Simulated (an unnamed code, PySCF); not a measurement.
C4H11BSSi at 4 levels of theory: results, times and hardware

C4H11BSSi (SMILES CBS[SiH]1CC1C) has 18 atoms, and is taken here as neutral and with spin multiplicity 1. A run at the CCSD(T)/def2-SVP level (161 basis functions) needed 48 s in the unnamed code, on 4 threads of an Arm Neoverse V1.

Neighbour distances include: Si–S 2.15 Å, B–S 1.81 Å, Si–C 1.86 to 1.87 Å, C–C 1.51 to 1.55 Å. Single points, run with the unnamed code. Each one ran with 4 threads of an Arm Neoverse V1.

Method   Basis                       Energy (hartree)  Correlation energy (hartree)  Wall time  Notes
MP2      def2-TZVPP (393 functions)  −870.21711        −1.09192                      15 s       15 frozen orbitals
CCSD(T)  def2-SVP (161 functions)    −869.68914        −1.00006                      48 s       15 frozen orbitals

No cost ratio is given, since the runs differ in settings.

Another geometry was used too. Neighbour distances include: Si–S 2.16 Å, B–S 1.77 Å, Si–C 1.88 Å, C–C 1.51 to 1.54 Å. NMR calculation, run with PySCF 2.14.0 (with in-house routines). Settings: pcSseg-1 (188 functions); density fitting. PBE0 result: mean C shielding 172.1 ppm, mean H shielding 29.76 ppm, HOMO–LUMO gap 5.78 eV.

Another geometry was used too. Neighbour distances include: Si–S 2.16 Å, B–S 1.77 Å, Si–C 1.88 to 1.89 Å, C–C 1.51 to 1.54 Å. Single point, run with the unnamed code. Settings: def2-SVP (161 functions); no search from other starts. r²SCAN-D4 took 3.0 s on 4 threads of an Arm Neoverse V1. Result: energy −871.07973 hartree.

The CCSD(T)/def2-SVP run was launched with:
    dft run input.yaml --threads 4 --pin off --max-ram 7830MiB --events-out events.jsonl --progress --plain --runs-dir runs

Times are wall-clock times, each measured once on a shared host, where other jobs can slow it. The times of the unnamed code are those of a development build of December 2026. Unless noted, its times include a search for a lower state from other starts. The results hold for the settings shown, and need not be converged.
